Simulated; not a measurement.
# How long does CCSD(T) take for CHOSi2?

CHOSi2 (SMILES O=[SiH]C#[Si-]) has 5 atoms, and is taken here with a charge of −1 and with spin multiplicity 1. A run at the CCSD(T)/def2-SVPD level (99 basis functions) finished in 5.7 s, on 1 thread of an Intel Xeon 6975P-C (Granite Rapids). Every run below took under ten seconds.

Neighbour distances: Si–O 1.57 Å, Si–C 1.67 to 1.76 Å, Si–H 1.51 Å. Single points, run with an electronic-structure code. Each run used 1 thread of an Intel Xeon 6975P-C (Granite Rapids).

| Method | Basis | Energy (hartree) | Correlation energy (hartree) | Wall time | Notes |
| --- | --- | --- | --- | --- | --- |
| MP2 | def2-TZVPPD (190 functions) | −691.84305 | −0.62905 | 3.9 s | 12 frozen orbitals |
| CCSD(T) | def2-SVPD (99 functions) | −691.45140 | −0.57515 | 5.7 s | 12 frozen orbitals |

No ratio is drawn from the two times, since the runs differ in settings.

Another geometry was used too. Neighbour distances: Si–O 1.54 Å, Si–C 1.71 to 1.77 Å, Si–H 1.54 Å. Single point, computed with an electronic-structure code. Settings: def2-SVPD (99 functions); no search from other starts. r²SCAN-D4 took 1.2 s on 1 thread of an Intel Xeon 6975P-C (Granite Rapids). Result: energy −692.54313 hartree, HOMO–LUMO gap 2.86 eV.

The CCSD(T)/def2-SVPD run was launched with `dft run input.yaml --threads 1 --pin off --max-ram 2610MiB --events-out events.jsonl --progress --plain --runs-dir runs`.

Times are wall-clock times, each measured once on a shared host, where other jobs can slow it. The times of the program are those of a development build of December 2026. Unless noted, its times include a search for a lower state from other starts. The results hold for the settings shown, and need not be converged.
